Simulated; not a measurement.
# What PBE and CCSD(T) cost for CH7BClNSi

CH7BClNSi has 12 atoms, and is taken here as neutral and with spin multiplicity 1. A run at the CCSD(T)/def2-TZVPP level (275 basis functions) finished in 2.0 min, on 8 threads of an Arm Neoverse V1.

Neighbour distances include: B–Cl 1.89 Å, B–Si 1.95 Å, C–N 1.43 Å, B–N 1.31 Å. No bond of normal length joins CH5BClNSi, H and H, which come within 0.78 Å. The geometry comes from a search for a transition state. Single points, run with an electronic-structure code. Hardware for each run: 8 threads of an Arm Neoverse V1.

| Method | Basis | Energy (hartree) | Correlation energy (hartree) | HOMO–LUMO gap (eV) | Wall time | Notes |
| --- | --- | --- | --- | --- | --- | --- |
| BLYP-D4 | def2-TZVPP (275 functions) | −871.58394 | – | – | 1.7 s |  |
| PBE-D4 | def2-TZVPP (275 functions) | −871.12900 | – | – | 1.6 s |  |
| B97M-V | def2-TZVPP (275 functions) | −871.42882 | – | – | 7.0 s |  |
| r²SCAN-D4 | def2-TZVPP (275 functions) | −871.49171 | – | – | 3.2 s |  |
| HF | STO-3G (40 functions) | −859.66774 | – | – | 0.10 s |  |
| B3LYP-D4 | def2-TZVPP (275 functions) | −871.68529 | – | – | 2.1 s |  |
| PBE0-D4 | def2-TZVPP (275 functions) | −871.20201 | – | 4.07 | 2.3 s |  |
| ωB97M-V | def2-TZVPP (275 functions) | −871.50769 | – | – | 6.0 s |  |
| B2PLYP | def2-TZVPP (275 functions) | −871.25755 | – | – | 4.1 s | 13 frozen orbitals |
| MP2 | def2-QZVPP (521 functions) | −870.41001 | −0.88674 | – | 17 s | 13 frozen orbitals |
| RPA@PBE | def2-TZVPP (275 functions) | −870.83694 | −1.40901 | – | 4.3 s | 13 frozen orbitals |
| CCSD(T) | def2-TZVPP (275 functions) | −870.41455 | −0.91912 | – | 2.0 min | 13 frozen orbitals |

On like hardware and at like settings, B2PLYP/def2-TZVPP took about 2.5 times as long as PBE-D4/def2-TZVPP, RPA@PBE/def2-TZVPP about 2.6 times and CCSD(T)/def2-TZVPP about 72 times. No ratio to PBE-D4/def2-TZVPP is drawn for MP2/def2-QZVPP, since the runs differ in settings.

The CCSD(T)/def2-TZVPP run was launched with `dft run in.yaml --threads 8 --pin off --events-out ev --progress --plain --max-ram 19148MiB`.

Each time is the wall time of a single run on a host shared with other jobs, which makes it rough. The program was a development build of December 2026, and later builds may differ in speed. Unless noted, its times include a search for a lower state from other starts. The results hold for the settings shown, and need not be converged.
